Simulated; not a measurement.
# The cost of calculations on CoN2H4

CoN2H4 has 7 atoms, and is taken here with a charge of +1 and with spin multiplicity 5, which need not be its ground state. A run at the CCSD(T)/def2-TZVP level (131 basis functions) needed 2.3 min, on 2 threads of an Intel Xeon 6975P-C (Granite Rapids), building on an earlier run. Every run below took under five minutes.

Neighbour distances: Co–N 1.82 Å, N–H 1.01 Å. Single points, run with an electronic-structure code. Settings: def2-TZVP (131 functions); unrestricted; no search from other starts; started from an earlier run. Each run used 2 threads of an Intel Xeon 6975P-C (Granite Rapids).

| Method | Energy (hartree) | Correlation energy (hartree) | Wall time | Notes |
| --- | --- | --- | --- | --- |
| LDA | −1490.96451 | – | 1.7 s |  |
| PBE-D4 | −1494.08683 | – | 8.5 s |  |
| r²SCAN-D4 | −1494.38130 | – | 6.5 s |  |
| PBE0-D4 | −1494.08889 | – | 4.4 s |  |
| r²SCANh-D4 | −1494.35416 | – | 7.0 s |  |
| ωB97M-V | −1494.30573 | – | 16 s |  |
| PBE-QIDH | −1493.86443 | – | 8.5 s | 7 frozen orbitals |
| CCSD(T) | −1493.31855 | −0.90014 | 2.3 min | 7 frozen orbitals |

No ratio to PBE-D4 is drawn for the higher levels, because of different settings or a start from an earlier run. The T1 diagnostic reaches 0.046, so coupled cluster is less dependable here than usual.

The CCSD(T) run was launched with `dft run in.yaml --threads 2 --pin off --events-out ev --progress --plain --max-ram 4352MiB`.

Times are wall-clock times, each measured once on a shared host, where other jobs can slow it. The program was a development build of December 2026, and later builds may differ in speed. Results belong to these settings; their convergence is not shown here.
